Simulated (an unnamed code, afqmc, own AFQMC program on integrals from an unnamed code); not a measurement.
# The cost of calculations on AlNH3

AlNH3 has 5 atoms, and is taken here as neutral and with spin multiplicity 2. A run at the CCSDT(Q)/cc-pVTZ level (106 basis functions) needed 34 s in the unnamed code, on one NVIDIA H100 GPU and 2 threads of an AMD EPYC 7R13 (Zen 3).

Neighbour distances: Al–N 1.74 Å, Al–H 1.58 Å, N–H 1.00 Å. Single points, run with the unnamed code. Settings: cc-pVTZ (106 functions); unrestricted.

| Method | Energy (hartree) | Correlation energy (hartree) | Wall time | Hardware | Notes |
| --- | --- | --- | --- | --- | --- |
| PBE | −298.73309 | – | 8.5 s | 1 × NVIDIA H100 + 2 threads, AMD EPYC 7R13 (Zen 3) |  |
| r²SCAN | −298.88997 | – | 7.0 s | 1 × NVIDIA H100 + 2 threads, AMD EPYC 7R13 (Zen 3) |  |
| HF | −298.10824 | – | 2.5 s | 1 thread, AMD EPYC 7R13 (Zen 3) |  |
| B3LYP | −298.97585 | – | 3.3 s | 1 × NVIDIA H100 + 2 threads, AMD EPYC 7R13 (Zen 3) |  |
| PBE0 | −298.76271 | – | 7.0 s | 1 × NVIDIA H100 + 2 threads, AMD EPYC 7R13 (Zen 3) |  |
| ωB97M-V | −298.90112 | – | 8.0 s | 1 × NVIDIA H100 + 2 threads, AMD EPYC 7R13 (Zen 3) |  |
| B2PLYP | −298.78555 | – | 11 s | 1 × NVIDIA H100 + 2 threads, AMD EPYC 7R13 (Zen 3) | 6 frozen orbitals |
| RPA@PBE | −298.56408 | −0.48769 | 7.0 s | 1 × NVIDIA H100 + 2 threads, AMD EPYC 7R13 (Zen 3) | 6 frozen orbitals |
| CCSD(T) | −298.40228 | −0.29404 | 5.5 s | 1 × NVIDIA H100 + 2 threads, AMD EPYC 7R13 (Zen 3) | 6 frozen orbitals |
| CCSDT(Q) | −298.40366 | −0.29541 | 34 s | 1 × NVIDIA H100 + 2 threads, AMD EPYC 7R13 (Zen 3) | 6 frozen orbitals |

No ratio to PBE is drawn for the higher levels, because of searches for a lower state. CCSDT(Q) lies 1.38 millihartree below CCSD(T). A busy host probably lengthened the runs of r²SCAN and PBE0.

The geometry is the same as above. Single point, run with afqmc (an in-house AFQMC program). Settings: cc-pVDZ (47 functions); unrestricted; 11 correlated electrons; integrals made beforehand. AFQMC/HF (phaseless, with the HF trial state; statistical error 1.72 millihartree) result: energy −298.31267 hartree.

Another geometry was used too. Neighbour distances: Al–N 1.74 Å, Al–H 1.56 to 1.66 Å, N–H 1.10 Å. The geometry need not be a minimum. Single points, run with the unnamed code. Each run used 1 thread of an Arm Neoverse V1.

| Method | Basis | Energy (hartree) | Correlation energy (hartree) | Wall time | Notes |
| --- | --- | --- | --- | --- | --- |
| PBE | cc-pVDZ (47 functions) | −298.69073 | – | 1.9 s | unrestricted |
| MP2 | def2-SVP (47 functions) | −298.14492 | −0.20244 | 0.75 s | 6 frozen orbitals; unrestricted |
| MRCISD+Q(5,5) | 6-31G (28 functions) | −298.15697 | – | 2.4 s | restricted open-shell |

No ratio to PBE/cc-pVDZ is drawn for MP2/def2-SVP or MRCISD+Q(5,5)/6-31G, since the runs differ in settings.

The CCSDT(Q)/cc-pVTZ run was launched with `dft run in.yaml --threads 2 --pin off --events-out ev --progress --plain --max-ram 16896MiB --backend cuda --devices 0, --max-vram 18GiB`.

Times are wall-clock times, each measured once on a shared host, where other jobs can slow it. Other jobs may have used the GPU too. The unnamed code was a development build of December 2026, and later builds may differ in speed. Unless noted, its times include a search for a lower state from other starts. Results belong to these settings; their convergence is not shown here.
